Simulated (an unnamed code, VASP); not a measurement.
# How long does r²SCAN take for Sr3SbP3?

The system is a crystal of composition Sr3SbP3. A relaxation of cell and atoms at the r²SCAN+rVV10 level (7 atoms, 4×4×4 k mesh) finished in 62 min in VASP, with 1 MPI rank on an Intel Xeon (Emerald Rapids).

Starting cell: 7 atoms, space group R3m, edges of 6.272 Å, angles of 109.9°, 26.69 Å³ per atom. Relaxation of cell and atoms, run with VASP 6.6.1. Settings: plane waves to 550 eV with PAW (P, Sb, Sr_sv); a 4×4×4 k mesh; no spin polarisation. r²SCAN+rVV10 took 62 min with 1 MPI rank on an Intel Xeon (Emerald Rapids). Result: relaxed volume 27.69 Å³/atom, gap 1.29 eV.

The time of r²SCAN+rVV10 includes a first relaxation with PBE, which took 8.8 min.

Starting cell: 7 atoms, space group R3m, edges of 6.538 Å, angles of 104.4°, 35.38 Å³ per atom. Relaxation of cell and atoms, run with the unnamed code. Settings: plane waves to 420 eV with PAW; a 4×4×4 k mesh; no spin polarisation; PBEsol. Result: relaxed volume 26.69 Å³/atom, gap 0.87 eV.

Each step of the r²SCAN+rVV10 run was launched with `mpirun -np 1 vasp_std > vasp.out`.

Each time is the wall time of a single run on a host shared with other jobs, which makes it rough. The unnamed code was a development build of December 2026. Gaps are read on the k mesh, which can miss the band edges. The results hold for the settings shown, and need not be converged.
